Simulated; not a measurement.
# Ba8Ti8HO23: results and run times by method

The system is a supercell of composition Ba8Ti8HO23 with a charge of +1 per cell. A run at the HSE06 level (40 atoms, 1×1×1 shifted k mesh) took 81 s, on 7 threads of an Arm Neoverse V2. Every run below took under five minutes.

Cell: 40 atoms, edges of 7.940 Å, angles of 90°, 12.52 Å³ per atom. Single points with forces, populations and analysis of states, run with an electronic-structure code. Settings: a 1×1×1 shifted k mesh; no spin polarisation; symmetry off. Each one ran with 7 threads of an Arm Neoverse V2.

| Method | Basis | Gap (eV) | Largest force (eV/Å) | Wall time |
| --- | --- | --- | --- | --- |
| r²SCAN | PAW, 500 eV | 3.09 | 0.065 | 14 s |
| HSE06 | PAW, 420 eV | 4.27 | 0.203 | 81 s |

No cost ratio is given, since the runs differ in settings.

Starting cell: 40 atoms, edges of 7.940 Å, angles of 90°, 12.52 Å³ per atom. Its atoms' positions may differ from those above. Relaxation of the atoms, run with an electronic-structure code. Further output: populations and analysis of states. Settings: plane waves to 420 eV with PAW; a 1×1×1 shifted k mesh; no spin polarisation; symmetry off. HSE06 took 15 s on one NVIDIA GB200 GPU and 8 threads of an Arm Neoverse V2. Result: gap 4.35 eV.

The HSE06 (single point) run was launched with `dft run in.yaml --threads 7 --pin off --max-ram 13300MiB --runs-dir r --events-out ev --progress --plain`.

Times are wall-clock times, each measured once on a shared host, where other jobs can slow it. Other jobs may have used the GPU too. The times of the program are those of a development build of December 2026. Gaps lie between the cell's highest filled and lowest empty level on the k mesh. The 1×1×1 mesh is coarse, and a denser one would cost more. Results belong to these settings; their convergence is not shown here.
